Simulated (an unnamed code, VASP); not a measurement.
# What r²SCAN cost for TiGe2N4

The system is a crystal of composition TiGe2N4. A relaxation of cell and atoms at the r²SCAN+rVV10 level (7 atoms, 6×6×6 k mesh) finished in 59 min in VASP, with 1 MPI rank on an AMD EPYC (Zen 5).

Starting cell: 7 atoms, space group I422, edges of 4.597 Å, angles of 107.2°, 107.2° and 114.1°, 10.63 Å³ per atom. Relaxation of cell and atoms, run with VASP 6.6.1. Settings: plane waves to 660 eV with PAW (Ge_d, N, Ti_sv); a 6×6×6 k mesh; no spin polarisation. r²SCAN+rVV10 took 59 min with 1 MPI rank on an AMD EPYC (Zen 5). Result: relaxed volume 10.73 Å³/atom, gap 0.28 eV.

The time of r²SCAN+rVV10 includes a first relaxation with PBE, which took 13 min.

Starting cell: 7 atoms, space group P1, edges of 4.587, 4.580 and 4.629 Å, angles of 108.8°, 107.1° and 112.7°, 10.66 Å³ per atom. Relaxation of cell and atoms, run with the unnamed code. Settings: plane waves to 420 eV with PAW; a 6×6×6 k mesh; no spin polarisation. PBEsol result: relaxed volume 11.83 Å³/atom, gap 1.75 eV.

Each step of the r²SCAN+rVV10 run was launched with `mpirun -np 1 vasp_std > vasp.out`.

Each time is the wall time of a single run on a host shared with other jobs, which makes it rough. The unnamed code was a development build of December 2026. Gaps are read on the k mesh, which can miss the band edges. The results hold for the settings shown, and need not be converged.
